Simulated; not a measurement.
# The cost of calculations on Sn2Se3

Sn2Se3 has 5 atoms, and is taken here with a charge of −1 and with spin multiplicity 2. A run at the RPA@PBE/def2-TZVPD level (283 basis functions) took 29 s, on 4 threads of an Arm Neoverse V1, building on an earlier run. Every run below took under a minute.

Neighbour distances: Sn–Se 2.48 to 2.73 Å. Single points, computed with an electronic-structure code. Settings: unrestricted; no search from other starts. Hardware for each run: 4 threads of an Arm Neoverse V1.

| Method | Basis | Energy (hartree) | Correlation energy (hartree) | Wall time | Notes |
| --- | --- | --- | --- | --- | --- |
| BLYP-D4 | def2-TZVPD (283 functions) | −7633.59264 | – | 14 s | core potential; started from an earlier run |
| PBE-D4 | def2-TZVPD (283 functions) | −7632.49090 | – | 13 s | core potential; started from an earlier run; also forces |
| r²SCAN-D4 | def2-TZVPD (283 functions) | −7633.68565 | – | 25 s | core potential; started from an earlier run |
| HF | STO-3G (108 functions) | −19047.38647 | – | 8.0 s |  |
| PBE0-D4 | def2-TZVPD (283 functions) | −7632.72158 | – | 26 s | core potential; started from an earlier run |
| B2PLYP | def2-TZVPD (283 functions) | −7631.99953 | – | 39 s | 35 frozen orbitals; core potential; started from an earlier run |
| MP2 | def2-TZVPD (283 functions) | −7627.91048 | −1.41757 | 38 s | 35 frozen orbitals; core potential; started from an earlier run |
| RPA@PBE | def2-TZVPD (283 functions) | −7628.41384 | −2.02515 | 29 s | 35 frozen orbitals; core potential; started from an earlier run |

No ratio to PBE-D4/def2-TZVPD is drawn for the higher levels, since the runs differ in settings. The highest filled level lies above zero in at least one run, where the extra charge is then held only by the finite basis.

The RPA@PBE/def2-TZVPD run was launched with `dft run in.yaml --threads 4 --pin off --events-out ev --progress --plain --max-ram 4787MiB`.

Each time is the wall time of a single run on a shared host, where other jobs can slow it. The program was a development build of December 2026, and later builds may differ in speed. The results hold for the settings shown, and need not be converged.
